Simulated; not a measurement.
# The cost of calculations on Cu3InO3

The system is a crystal of composition Cu3InO3. A run at the r²SCAN level (7 atoms, 12×12×4 k mesh) needed 60 s, on 1 thread of an Intel Xeon Platinum 8259CL (Cascade Lake). Every run below took under five minutes.

Cell: 7 atoms, space group P-6m2, edges of 3.353, 3.353 and 9.937 Å, angles of 90°, 90° and 120°, 13.82 Å³ per atom. Single points with forces and stress, computed with an electronic-structure code. Settings: no spin polarisation. Each one ran with 1 thread of an Intel Xeon Platinum 8259CL (Cascade Lake).
- PBE (plane waves to 420 eV with PAW; 6×6×2 mesh): 6.7 s; no gap, pressure 0.1 GPa, largest force 0.007 eV/Å
- r²SCAN (plane waves to 500 eV with PAW; 12×12×4 mesh): 60 s; no gap, pressure −4.9 GPa, largest force 0.109 eV/Å

No cost ratio is given, since the runs differ in settings.

The r²SCAN run was launched with `dft run input.yaml --threads 1 --pin off --max-ram 2560MiB --backend cpu --events-out ev --progress --plain --runs-dir out`.

Each time is the wall time of a single run on a shared host, where other jobs can slow it. The program was a development build of December 2026, and later builds may differ in speed. Results belong to these settings; their convergence is not shown here.
